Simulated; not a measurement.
# Timings for GaNH2TeS: HF and r²SCAN

GaNH2TeS has 6 atoms, and is taken here as neutral and with spin multiplicity 1. A run at the r²SCAN-D4/def2-SVP level (100 basis functions) needed 7.2 s, on 1 thread of an AMD EPYC (Zen 3). Every run below took under a minute.

Neighbour distances include: Te–S 2.25 Å, N–Te 2.01 Å, Ga–N 1.92 Å, Te–H 1.70 Å. Single points, run with an electronic-structure code. Each one ran with 1 thread of an AMD EPYC (Zen 3).
- r²SCAN-D4 (def2-SVP, 100 functions; no search from other starts; core potential): 7.2 s; energy −2646.62432 hartree
- HF (STO-3G, 61 functions): 19 s; energy −8895.93459 hartree

No ratio is drawn from the two times, since the runs differ in settings.

The r²SCAN-D4/def2-SVP run was launched with `dft run input.yaml --threads 1 --pin off --max-ram 2610MiB --events-out events.jsonl --progress --plain --runs-dir runs`.

Each time is the wall time of a single run on a host shared with other jobs, which makes it rough. The times of the program are those of a development build of December 2026. Unless noted, its times include a search for a lower state from other starts. Results belong to these settings; their convergence is not shown here.
